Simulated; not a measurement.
# The cost of calculations on KBiO2

The system is a crystal of composition KBiO2. A run at the HSE06 level (4 atoms, 6×6×4 k mesh) took 3.4 min, on 2 threads of an Arm Neoverse N1. Every run below took under five minutes.

Cell: 4 atoms, space group P4/mmm, edges of 3.655, 3.655 and 4.866 Å, angles of 90°, 16.25 Å³ per atom. Single points with forces and stress, computed with an electronic-structure code. Settings: no spin polarisation. Hardware for each run: 2 threads of an Arm Neoverse N1.

| Method | Basis | k mesh | Gap (eV) | Pressure (GPa) | Wall time | Notes |
| --- | --- | --- | --- | --- | --- | --- |
| PBE | PAW, 420 eV | 8×8×6 | none | 2.9 | 8.4 s | also bands on a path |
| r²SCAN | PAW, 500 eV | 8×8×6 | none | 0.0 | 16 s | also bands on a path |
| HSE06 | PAW, 420 eV | 6×6×4 | 0.32 | −0.7 | 3.4 min | also bands on a path |
| PBE0 | PAW, 420 eV | 6×6×4 | 0.50 | −0.8 | 84 s |  |

No ratio to PBE is drawn for r²SCAN, HSE06 or PBE0, since the runs differ in settings.

The starting cell is the same as above. Relaxation of cell and atoms, run with an electronic-structure code. Further output: fields on a grid. Settings: plane waves to 420 eV with PAW; a 4×4×4 k mesh; no spin polarisation. HSE06 took 3.0 min on 2 threads of an Arm Neoverse N1. Result: relaxed volume 16.15 Å³/atom, gap 0.35 eV.

Starting cell: 4 atoms, space group P4/mmm, edges of 3.699, 3.699 and 4.907 Å, angles of 90°, 16.78 Å³ per atom. Relaxations of cell and atoms, run with an electronic-structure code. Settings: a 6×6×6 k mesh; no spin polarisation. Each run used 2 threads of an Arm Neoverse N1.

| Method | Basis | Relaxed volume (Å³/atom) | Gap (eV) | Wall time |
| --- | --- | --- | --- | --- |
| PBEsol | PAW, 420 eV | 16.01 | 0.04 | 23 s |
| r²SCAN | PAW, 500 eV | 16.25 | 0.21 | 40 s |

No ratio is drawn from the two times, since the runs differ in settings.

The HSE06 (single point) run was launched with `dft run input.yaml --threads 2 --pin off --max-ram 2211MiB --backend cpu --events-out ev --progress --plain --runs-dir out`.

Times are wall-clock times, each measured once on a shared host, where other jobs can slow it. The times of the program are those of a development build of December 2026. Gaps are read on the k mesh, which can miss the band edges. Results belong to these settings; their convergence is not shown here.
